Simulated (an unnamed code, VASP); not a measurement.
# Timings for NdTe: PBE and more

The system is a crystal of composition NdTe.

Cell: 2 atoms, space group P-6m2, edges of 4.199, 4.199 and 4.098 Å, angles of 90°, 90° and 120°, 31.28 Å³ per atom. Single points with forces and stress, run with VASP 6.6.1.
- LDA+U (plane waves to 520 eV with PAW (Nd, Te); 5×5×5 mesh; U = 3 eV on Nd; no spin polarisation): 23 s with 1 MPI rank on an Intel Xeon 6975P-C (Granite Rapids); no gap, pressure −0.4 GPa
- PBE (plane waves to 600 eV with PAW (Nd, Te); 7×7×7 mesh; spin-polarised; also populations and fields on a grid): 3.8 min with 1 MPI rank on an Intel Xeon; no gap, pressure 3.6 GPa, net moment 3.97 μB

Another cell: 2 atoms, space group P-6m2, edges of 4.309, 4.309 and 4.206 Å, angles of 90°, 90° and 120°, 33.81 Å³ per atom. Single point with forces and stress, run with the unnamed code. Settings: plane waves to 500 eV with PAW; a 10×10×8 k mesh; no spin polarisation; r²SCAN. Result: no gap, pressure −1.4 GPa, largest force 0.120 eV/Å.

The r²SCAN run was launched with `dft run input.yaml --threads 2 --pin off --max-ram 2662MiB --backend cpu --events-out ev --progress --plain --runs-dir out`.

Times are wall-clock times, each measured once on a shared host, where other jobs can slow it. The unnamed code was a development build of December 2026. Some runs may not have reached the lowest state. The results hold for the settings shown, and need not be converged.
